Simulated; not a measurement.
# AlBN2 at 8 levels of theory: results, times and hardware

The system is a crystal of composition AlBN2. A run at the G₀W₀@PBE level (4 atoms, 6×6×6 k mesh) needed 11 min, on 2 threads of an Arm Neoverse V1.

Cell: 4 atoms, space group R3m, edges of 4.939 Å, angles of 33.6°, 8.20 Å³ per atom. Single points, run with an electronic-structure code. Settings: no spin polarisation.

| Method | Basis | k mesh | Gap (eV) | Pressure (GPa) | Largest force (eV/Å) | Correlation energy (eV/atom) | Wall time | Hardware | Notes |
| --- | --- | --- | --- | --- | --- | --- | --- | --- | --- |
| PBE | PAW, 420 eV | 10×10×10 | 3.24 | 4.7 | 0.218 | – | 2.6 s | 2 threads, Intel Xeon Platinum 8488C (Sapphire Rapids) | also forces, stress and bands on a path |
| r²SCAN | PAW, 500 eV | 8×8×8 | 3.78 | 0.0 | 0.003 | – | 3.8 s | 4 threads, Arm Neoverse N1 | also forces and stress |
| HSE06 | PAW, 420 eV | 6×6×6 | 4.46 | −2.2 | 0.163 | – | 27 s | 4 threads, Arm Neoverse N1 | also forces, stress and fields on a grid |
| HSE06 | PAW, 420 eV | 8×8×8 | 4.46 | −2.2 | 0.160 | – | 2.1 min | 2 threads, Intel Xeon Platinum 8488C (Sapphire Rapids) | also forces, stress, bands on a path and fields on a grid |
| PBE0 | PAW, 420 eV | 8×8×8 | 5.20 | −2.3 | 0.151 | – | 2.2 min | 2 threads, Intel Xeon Platinum 8488C (Sapphire Rapids) | also forces, stress and bands on a path |
| RPA@PBE | norm-conserving potentials, 1240 eV | 6×6×6 | – | – | – | −6.925 | 14 min | 1 × NVIDIA H100 + 2 threads, AMD EPYC 7R13 (Zen 3) | response to 264 eV, extrapolated |
| G₀W₀@HSE06 | PAW, 420 eV | 6×6×6 | 5.10 | – | – | – | 4.8 min | 2 threads, Arm Neoverse V1 | 123 empty bands; screening to 140 eV; contour deformation |
| G₀W₀@LDA | PAW, 420 eV | 6×6×6 | 4.59 | – | – | – | 3.0 min | 2 threads, Arm Neoverse V1 | 123 empty bands; screening to 140 eV; contour deformation |
| G₀W₀@PBE | PAW, 420 eV | 6×6×6 | 4.70 | – | – | – | 11 min | 2 threads, Arm Neoverse V1 | 226 empty bands; screening to 210 eV; contour deformation |

No ratio to PBE is drawn for the higher levels, since the runs differ in hardware or settings. The 5.10 eV of G₀W₀@HSE06 is a quasiparticle gap; its starting point has 4.46 eV.

Starting cell: 4 atoms, space group R3m, edges of 5.633 Å, angles of 33.6°, 12.17 Å³ per atom. Relaxation of cell and atoms, run with an electronic-structure code. Settings: plane waves to 500 eV with PAW; a 6×6×6 k mesh; no spin polarisation. r²SCAN took 1.7 min on 1 thread of an Intel Xeon at 2.5 GHz (Skylake/Cascade Lake). Result: relaxed volume 8.20 Å³/atom, gap 3.79 eV.

The G₀W₀@PBE run was launched with `dft run input.yaml --threads 2 --pin off --max-ram 3686MiB --backend cpu --events-out ev --progress --plain --runs-dir out`.

Each time is the wall time of a single run on a shared host, where other jobs can slow it. Other jobs may have used the GPU too. The times of the program are those of a development build of December 2026. Gaps are read on the k mesh, which can miss the band edges. Results belong to these settings; their convergence is not shown here.
